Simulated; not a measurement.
How long does r²SCAN take for Ta4N5?

The system is a crystal of composition Ta4N5. A relaxation of cell and atoms at the r²SCAN level (9 atoms, 10×10×10 k mesh) took 1.9 min, on 4 threads of an Arm Neoverse V1. Every run below took under five minutes.

Starting cell: 9 atoms, space group I4/m, edges of 5.309 Å, angles of 99.3°, 99.3° and 132.5°, 11.22 Å³ per atom. Relaxations of cell and atoms, computed with an electronic-structure code. Settings: a 10×10×10 k mesh; no spin polarisation.

Method  Basis        Relaxed volume (Å³/atom)  Gap (eV)  Wall time  Hardware
PBE     PAW, 420 eV  11.31                     none      3.4 min    2 threads, Intel Xeon Platinum 8259CL (Cascade Lake)
r²SCAN  PAW, 500 eV  11.16                     none      1.9 min    4 threads, Arm Neoverse V1

No ratio is drawn from the two times, since the runs differ in hardware and settings.

The r²SCAN run was launched with:
    dft run input.yaml --threads 4 --pin off --max-ram 8192MiB --backend cpu --events-out ev --progress --plain --runs-dir out

Times are wall-clock times, each measured once on a shared host, where other jobs can slow it. The program was a development build of December 2026, and later builds may differ in speed. Results belong to these settings; their convergence is not shown here.
